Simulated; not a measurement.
# Timings for HfNbN2: RPBE, r²SCAN and more

The system is a crystal of composition HfNbN2. A relaxation at fixed volume at the r²SCAN-D4 level (4 atoms, 8×8×8 k mesh) finished in 51 s, on 4 threads of an Arm Neoverse N1, building on an earlier run. Every run below took under a minute.

Starting cell: 4 atoms, space group R-3m, edges of 5.511 Å, angles of 33.6°, 11.39 Å³ per atom. Relaxations at fixed volume, computed with an electronic-structure code. Further output: populations. Settings: an 8×8×8 k mesh; spin-polarised; started from an earlier run. Each run used 4 threads of an Arm Neoverse N1.

| Method | Basis | Gap (eV) | Wall time |
| --- | --- | --- | --- |
| RPBE-D4 | PAW, 420 eV | none | 13 s |
| revPBE-D4 | PAW, 420 eV | none | 13 s |
| r²SCAN-D4 | PAW, 500 eV | none | 51 s |

No ratio to RPBE-D4 is drawn for r²SCAN-D4, since the runs differ in settings.

The r²SCAN-D4 run was launched with `dft run input.yaml --threads 4 --pin off --max-ram 8192MiB --backend cpu --events-out ev --progress --plain --runs-dir out`.

Each time is the wall time of a single run on a host shared with other jobs, which makes it rough. The times of the program are those of a development build of December 2026. With spin, its times can include a search for a lower state. Some runs may not have reached the lowest state. The results hold for the settings shown, and need not be converged.
